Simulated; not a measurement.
# The cost of calculations on C4HClF3NO

C4HClF3NO (SMILES FC(F)(F)c1nc(Cl)co1) has 11 atoms, and is taken here as neutral and with spin multiplicity 1. A run at the CCSD(T)/def2-SVP level (149 basis functions) took 2.7 min, on 2 threads of an Intel Xeon at 2.5 GHz (Skylake/Cascade Lake). Every run below took under five minutes.

Neighbour distances include: C–Cl 1.70 Å, C–F 1.32 to 1.33 Å, C–O 1.34 to 1.35 Å, C–N 1.29 to 1.37 Å. Single points, run with an electronic-structure code. Hardware for each run: 2 threads of an Intel Xeon at 2.5 GHz (Skylake/Cascade Lake).

| Method | Basis | Energy (hartree) | Correlation energy (hartree) | Wall time | Notes |
| --- | --- | --- | --- | --- | --- |
| MP2 | def2-TZVPP (335 functions) | −1041.37625 | −1.96714 | 50 s | 14 frozen orbitals |
| CCSD(T) | def2-SVP (149 functions) | −1040.15608 | −1.60737 | 2.7 min | 14 frozen orbitals |

No cost ratio is given, since the runs differ in settings.

Another geometry was used too. Neighbour distances include: C–Cl 1.68 Å, C–F 1.33 to 1.34 Å, C–O 1.34 Å, C–N 1.29 to 1.36 Å. Single point, computed with an electronic-structure code. Settings: def2-SVP (149 functions); no search from other starts. r²SCAN-D4 took 6.0 s on 2 threads of an Intel Xeon at 2.5 GHz (Skylake/Cascade Lake). Result: energy −1041.82824 hartree, HOMO–LUMO gap 4.70 eV.

The CCSD(T)/def2-SVP run was launched with `dft run input.yaml --threads 2 --pin off --max-ram 5220MiB --events-out events.jsonl --progress --plain --runs-dir runs`.

Times are wall-clock times, each measured once on a host shared with other jobs, which makes it rough. The times of the program are those of a development build of December 2026. Unless noted, its times include a search for a lower state from other starts. Results belong to these settings; their convergence is not shown here.
